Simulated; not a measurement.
# Timings for Mo16S33F6: PBE, HSE06 and more

The system is a slab of composition Mo16S33F6. A run at the HSE06-D3(BJ) level (55 atoms, 1×1×1 k mesh) took 3.5 min, on 8 threads of an AMD EPYC 7R43 (Zen 3).

Cell: 55 atoms, edges of 12.640, 12.640 and 18.630 Å, angles of 90°, 90° and 120°. Single points, computed with an electronic-structure code. Settings: a 1×1×1 k mesh; no spin polarisation. Each one ran with 8 threads of an AMD EPYC 7R43 (Zen 3).

| Method | Basis | Gap (eV) | Largest force (eV/Å) | Wall time | Notes |
| --- | --- | --- | --- | --- | --- |
| PBE | PAW, 420 eV | 2.19 | 0.114 | 19 s | also forces |
| PBEsol | PAW, 420 eV | 2.21 | 0.467 | 18 s | also forces |
| r²SCAN | PAW, 500 eV | 2.37 | 0.779 | 82 s | also forces |
| HSE06-D3(BJ) | PAW, 420 eV | 2.87 | – | 3.5 min |  |

No ratio to PBE is drawn for r²SCAN or HSE06-D3(BJ), since the runs differ in settings. The gap is 0.68 eV wider with HSE06-D3(BJ) than with PBE.

The HSE06-D3(BJ) run was launched with `dft run input.yaml --threads 8 --pin off --max-ram 15360MiB --backend cpu --events-out ev --progress --plain --runs-dir out`.

Times are wall-clock times, each measured once on a host shared with other jobs, which makes it rough. The times of the program are those of a development build of December 2026. Gaps lie between the cell's highest filled and lowest empty level on the k mesh. Results belong to these settings; their convergence is not shown here.
